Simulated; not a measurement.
# What HF and r²SCAN cost for CH5GaO

CH5GaO has 8 atoms, and is taken here as neutral and with spin multiplicity 1. A run at the r²SCAN-D4/def2-SVP level (85 basis functions) needed 4.5 s, on 2 threads of an Intel Xeon at 2.5 GHz (Skylake/Cascade Lake). Every run below took under ten seconds.

Neighbour distances: Ga–O 1.74 Å, C–O 1.41 Å, C–H 1.09 Å. No bond of normal length joins CH3GaO, H and H, which come within 0.78 Å. Single points, computed with an electronic-structure code. Each one ran with 2 threads of an Intel Xeon at 2.5 GHz (Skylake/Cascade Lake).
- r²SCAN-D4 (def2-SVP, 85 functions; no search from other starts): 4.5 s; energy −2040.76564 hartree
- HF (STO-3G, 33 functions): 9.3 s; energy −2014.96371 hartree

No ratio is drawn from the two times, since the runs differ in settings. A busy host probably lengthened the run of HF/STO-3G.

The r²SCAN-D4/def2-SVP run was launched with `dft run input.yaml --threads 2 --pin off --max-ram 4350MiB --events-out events.jsonl --progress --plain --runs-dir runs`.

Times are wall-clock times, each measured once on a host shared with other jobs, which makes it rough. The program was a development build of December 2026, and later builds may differ in speed. Unless noted, its times include a search for a lower state from other starts. Results belong to these settings; their convergence is not shown here.
